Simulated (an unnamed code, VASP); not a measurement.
What r²SCAN cost for RuSeS

The system is a crystal of composition RuSeS. A relaxation of cell and atoms at the r²SCAN+rVV10 level (6 atoms, 6×6×6 k mesh) needed 2.5 min in the unnamed code, on 2 threads of an Intel Xeon at 2.5 GHz (Skylake/Cascade Lake).

Starting cell: 6 atoms, space group R-3m, edges of 7.137 Å, angles of 33.5°, 16.47 Å³ per atom. Relaxation of cell and atoms, computed with the unnamed code. Settings: plane waves to 500 eV with PAW; a 6×6×6 k mesh; no spin polarisation. r²SCAN+rVV10 took 2.5 min on 2 threads of an Intel Xeon at 2.5 GHz (Skylake/Cascade Lake). Result: relaxed volume 16.85 Å³/atom, no gap.

The cell is the same as at the start above. Single point with forces and stress, computed with VASP 6.6.1. Settings: plane waves to 520 eV with PAW (Ru_pv, S, Se); a 6×6×6 k mesh; no spin polarisation; PBEsol with 1 MPI rank on an Intel Xeon (Emerald Rapids). Result: no gap, pressure 0.1 GPa.

The r²SCAN+rVV10 run was launched with:
    dft run input.yaml --threads 2 --pin off --max-ram 2211MiB --backend cpu --events-out ev --progress --plain --runs-dir out

Each time is the wall time of a single run on a host shared with other jobs, which makes it rough. The unnamed code was a development build of December 2026, and later builds may differ in speed. Results belong to these settings; their convergence is not shown here.
